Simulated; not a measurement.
# AuGe: results and run times by method

AuGe has 2 atoms, and is taken here with a charge of +1 and with spin multiplicity 1. A run at the CCSDT(Q)/def2-SVP level (64 basis functions) needed 66 s, on 1 thread of an Intel Xeon at 2.5 GHz.

Neighbour distances: Au–Ge 2.29 Å. Single points, computed with an electronic-structure code. Settings: def2-SVP (64 functions); core potential. Each one ran with 1 thread of an Intel Xeon at 2.5 GHz.

| Method | Energy (hartree) | Correlation energy (hartree) | Wall time | Notes |
| --- | --- | --- | --- | --- |
| PBE | −2211.92593 | – | 11 s | unrestricted |
| r²SCAN | −2212.23937 | – | 16 s | unrestricted; also forces |
| HF | −2209.63081 | – | 25 s | unrestricted |
| B3LYP | −2212.28714 | – | 9.6 s | unrestricted |
| BHLYP | −2212.03084 | – | 11 s | unrestricted |
| r²SCAN0 | −2212.15245 | – | 19 s | unrestricted |
| B2PLYP | −2211.53668 | – | 25 s | 18 frozen orbitals; unrestricted |
| MP2 | −2209.95594 | −0.32513 | 47 s | 18 frozen orbitals; unrestricted; also forces |
| RPA@PBE | −2210.06763 | −0.48559 | 17 s | 18 frozen orbitals; unrestricted |
| CCSD(T) | −2209.97026 | −0.34014 | 16 s | 18 frozen orbitals; also forces |
| CCSDT(Q) | −2209.97112 | −0.34101 | 66 s | 18 frozen orbitals |

No ratio to PBE is drawn for the higher levels, because of different settings or searches for a lower state. ⟨S²⟩ of the unrestricted determinant reaches 0.23, against 0.00 for a pure spin state. CCSDT(Q) lies 0.86 millihartree below CCSD(T). A busy host probably lengthened several of these runs.

The CCSDT(Q) run was launched with `dft run in.yaml --threads 1 --pin off --events-out ev --progress --plain --max-ram 2393MiB`.

Times are wall-clock times, each measured once on a host shared with other jobs, which makes it rough. The times of the program are those of a development build of December 2026. Unless noted, its times include a search for a lower state from other starts. Results belong to these settings; their convergence is not shown here.
